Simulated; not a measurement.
# How long does r²SCAN take for C3H5ClGeN2?

C3H5ClGeN2 (SMILES Clc1[nH]cn[c]1[GeH3]) has 12 atoms, and is taken here as neutral and with spin multiplicity 1. A run at the r²SCAN-D4/def2-SVP level (145 basis functions) took 6.9 s, on 2 threads of an Intel Xeon at 2.5 GHz (Skylake/Cascade Lake). Every run below took under ten seconds.

Neighbour distances include: Ge–C 1.92 Å, C–Cl 1.70 Å, C–N 1.30 to 1.37 Å, C–C 1.37 Å. Single points, computed with an electronic-structure code. Each run used 2 threads of an Intel Xeon at 2.5 GHz (Skylake/Cascade Lake).

| Method | Basis | Energy (hartree) | HOMO–LUMO gap (eV) | Wall time | Notes |
| --- | --- | --- | --- | --- | --- |
| r²SCAN-D4 | def2-SVP (145 functions) | −2763.28498 | 5.34 | 6.9 s | no search from other starts |
| HF | STO-3G (57 functions) | −2728.93618 | – | 1.9 s |  |

No ratio is drawn from the two times, since the runs differ in settings.

The r²SCAN-D4/def2-SVP run was launched with `dft run input.yaml --threads 2 --pin off --max-ram 5220MiB --events-out events.jsonl --progress --plain --runs-dir runs`.

Each time is the wall time of a single run on a host shared with other jobs, which makes it rough. The program was a development build of December 2026, and later builds may differ in speed. Unless noted, its times include a search for a lower state from other starts. The results hold for the settings shown, and need not be converged.
